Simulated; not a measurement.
# What PBE and PBE0 cost for In4As4H14

In4As4H14 has 22 atoms, and is taken here as neutral and with spin multiplicity 1. A run at the PBE0-D4/def2-TZVP level (476 basis functions) finished in 8.5 s, on one NVIDIA H100 GPU and 2 threads of an AMD EPYC 7R13 (Zen 3), building on an earlier run. Every run below took under ten seconds.

Neighbour distances: In–As 2.68 to 2.80 Å, In–H 1.74 Å, As–H 1.53 Å. Single points, run with an electronic-structure code. Settings: def2-TZVP (476 functions); no search from other starts; density fitting; core potential; started from an earlier run. Each run used one NVIDIA H100 GPU and 2 threads of an AMD EPYC 7R13 (Zen 3).
- PBE-D4 (also forces): 7.0 s; energy −9711.20782 hartree, HOMO–LUMO gap 3.80 eV, dipole 3.16 D
- r²SCAN-D4: 8.0 s; energy −9712.80558 hartree, HOMO–LUMO gap 4.26 eV
- PBE0-D4 (also forces): 8.5 s; energy −9711.48392 hartree, HOMO–LUMO gap 5.51 eV, dipole 3.29 D

No ratio to PBE-D4 is drawn for r²SCAN-D4 or PBE0-D4, because of different settings or a start from an earlier run.

The PBE0-D4 run was launched with `dft run in.yaml --threads 2 --pin off --events-out ev --progress --plain --max-ram 32768MiB --backend cuda --devices 0, --max-vram 18GiB`.

Each time is the wall time of a single run on a shared host, where other jobs can slow it. Other jobs may have used the GPU too. The program was a development build of December 2026, and later builds may differ in speed. The results hold for the settings shown, and need not be converged.
